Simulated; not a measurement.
# How long does HSE06 take for InGaSbAs?

The system is a periodic cell of composition InGaSbAs. A run at the HSE06 level (24 atoms, 4×4×1 k mesh) took 2.4 min, on 16 threads of an Intel Xeon 6975P-C (Granite Rapids). Every run below took under five minutes.

Cell: 24 atoms, space group Pmm2, edges of 4.311, 4.311 and 36.338 Å, angles of 90°, 28.13 Å³ per atom. Single points, computed with an electronic-structure code. Settings: plane waves to 420 eV with PAW; no spin polarisation.
- PBE (6×6×1 mesh): 92 s on 2 threads of an Intel Xeon at 2.3 GHz; gap 0.08 eV
- HSE06 (4×4×1 mesh): 2.4 min on 16 threads of an Intel Xeon 6975P-C (Granite Rapids); gap 0.39 eV

No cost ratio is given, since the runs differ in hardware and settings.

The HSE06 run was launched with `dft run input.yaml --threads 16 --pin off --max-ram 49152MiB --backend cpu --events-out ev --progress --plain --runs-dir out`.

Each time is the wall time of a single run on a host shared with other jobs, which makes it rough. The times of the program are those of a development build of December 2026. Gaps are read on the k mesh, which can miss the band edges. The results hold for the settings shown, and need not be converged.
